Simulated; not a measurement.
# Timings for CHAlGaSi: HF and r²SCAN

CHAlGaSi (SMILES [AlH][Si]#[C][Ga]) has 5 atoms, and is taken here as neutral and with spin multiplicity 2. A run at the r²SCAN-D4/def2-SVP level (87 basis functions) finished in 8.4 s, on 2 threads of an Arm Neoverse V1. Every run below took under ten seconds.

Neighbour distances: Ga–C 2.03 Å, Al–Si 2.43 Å, Si–C 1.73 Å, Al–H 1.70 Å. Single points, run with an electronic-structure code. Settings: unrestricted. Each run used 2 threads of an Arm Neoverse V1.

| Method | Basis | Energy (hartree) | Wall time | Notes |
| --- | --- | --- | --- | --- |
| r²SCAN-D4 | def2-SVP (87 functions) | −2494.77347 | 8.4 s | no search from other starts |
| HF | STO-3G (42 functions) | −2463.34426 | 8.7 s |  |

No ratio is drawn from the two times, since the runs differ in settings. ⟨S²⟩ of the unrestricted determinant reaches 3.06, against 0.75 for a pure spin state.

The r²SCAN-D4/def2-SVP run was launched with `dft run input.yaml --threads 2 --pin off --max-ram 4350MiB --events-out events.jsonl --progress --plain --runs-dir runs`.

Each time is the wall time of a single run on a host shared with other jobs, which makes it rough. The times of the program are those of a development build of December 2026. Unless noted, its times include a search for a lower state from other starts. The results hold for the settings shown, and need not be converged.
